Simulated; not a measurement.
How long does r²SCAN take for GaSiH2BrClF?

GaSiH2BrClF (SMILES [F][GaH-]([Cl])[SiH+]Br) has 7 atoms, and is taken here as neutral and with spin multiplicity 1. A run at the r²SCAN-D4/def2-SVP level (124 basis functions) needed 1.3 s, on 2 threads of an Intel Xeon 6975P-C (Granite Rapids).

Neighbour distances include: Si–Br 2.22 Å, Ga–Cl 2.07 Å, Ga–Si 2.51 Å, Ga–F 1.84 Å. Single points, computed with an electronic-structure code. Each run used 2 threads of an Intel Xeon 6975P-C (Granite Rapids).

Method     Basis                     Energy (hartree)  HOMO–LUMO gap (eV)  Wall time  Notes
r²SCAN-D4  def2-SVP (124 functions)  −5348.86486       2.81                1.3 s      no search from other starts
HF         STO-3G (61 functions)     −5285.00531       –                   0.36 s

No ratio is drawn from the two times, since the runs differ in settings.

The r²SCAN-D4/def2-SVP run was launched with:
    dft run input.yaml --threads 2 --pin off --max-ram 4350MiB --events-out events.jsonl --progress --plain --runs-dir runs

Each time is the wall time of a single run on a shared host, where other jobs can slow it. The times of the program are those of a development build of December 2026. Unless noted, its times include a search for a lower state from other starts. The results hold for the settings shown, and need not be converged.
